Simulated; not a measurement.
TiSe2: results and run times by method

TiSe2 has 3 atoms, and is taken here with a charge of +1 and with spin multiplicity 2. A run at the RPA@PBE/def2-TZVP level (141 basis functions) finished in 4.1 s, on 4 threads of an Arm Neoverse V1, building on an earlier run.

Neighbour distances: Ti–Se 2.21 Å. Single points, run with an electronic-structure code. Settings: unrestricted; no search from other starts. Each run used 4 threads of an Arm Neoverse V1.

Method     Basis                      Energy (hartree)  Correlation energy (hartree)  Wall time  Notes
BLYP-D4    def2-TZVP (141 functions)  −5652.47497       –                             3.9 s      started from an earlier run
revPBE-D4  def2-TZVP (141 functions)  −5651.87123       –                             3.1 s      started from an earlier run
B97M-V     def2-TZVP (141 functions)  −5651.24100       –                             12 s       started from an earlier run
r²SCAN-D4  def2-TZVP (141 functions)  −5652.29118       –                             8.0 s      started from an earlier run
HF         def2-TZVP (141 functions)  −5647.87501       –                             15 s       started from an earlier run
B3LYP-D4   6-31G (81 functions)       −5651.62025       –                             2.5 s
HSE06-D4   def2-TZVP (141 functions)  −5651.55861       –                             5.5 s      started from an earlier run
PBE0-D4    def2-TZVP (141 functions)  −5651.55931       –                             6.0 s      started from an earlier run
MP2        def2-TZVP (141 functions)  −5648.64686       −0.77185                      21 s       23 frozen orbitals; started from an earlier run
RPA@PBE    def2-TZVP (141 functions)  −5649.08501       −1.35071                      4.1 s      23 frozen orbitals; started from an earlier run

No ratio to BLYP-D4/def2-TZVP is drawn for the higher levels, because of different settings or a start from an earlier run. ⟨S²⟩ of the unrestricted determinant reaches 2.39, against 0.75 for a pure spin state.

The RPA@PBE/def2-TZVP run was launched with:
    dft run in.yaml --threads 4 --pin off --events-out ev --progress --plain --max-ram 3916MiB

Each time is the wall time of a single run on a shared host, where other jobs can slow it. The times of the program are those of a development build of December 2026. The results hold for the settings shown, and need not be converged.
